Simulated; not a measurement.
# Timings for CaCdF4: r²SCAN and HSE06

The system is a periodic cell of composition CaCdF4. A run at the HSE06 level (96 atoms, 1×1×1 k mesh) needed 45 s, on one NVIDIA GB300 GPU and 8 threads of an Arm Neoverse V2. Every run below took under a minute.

Cell: 96 atoms, space group P1, edges of 10.808 Å, angles of 90°, 13.15 Å³ per atom. Single points with forces, populations and analysis of states, computed with an electronic-structure code. Settings: a 1×1×1 k mesh; no spin polarisation. Hardware for each run: one NVIDIA GB300 GPU and 8 threads of an Arm Neoverse V2.

| Method | Basis | Gap (eV) | Largest force (eV/Å) | Wall time |
| --- | --- | --- | --- | --- |
| r²SCAN | PAW, 500 eV | 5.06 | 0.044 | 5.3 s |
| HSE06 | PAW, 420 eV | 6.48 | 0.032 | 45 s |

No ratio is drawn from the two times, since the runs differ in settings.

The HSE06 run was launched with `dft run in.yaml --threads 8 --pin off --max-ram 118750MiB --runs-dir r --events-out ev --progress --plain --backend cuda --devices 0,`.

Times are wall-clock times, each measured once on a host shared with other jobs, which makes it rough. Other jobs may have used the GPU too. The program was a development build of December 2026, and later builds may differ in speed. Gaps are read on the k mesh, which can miss the band edges. Results belong to these settings; their convergence is not shown here.
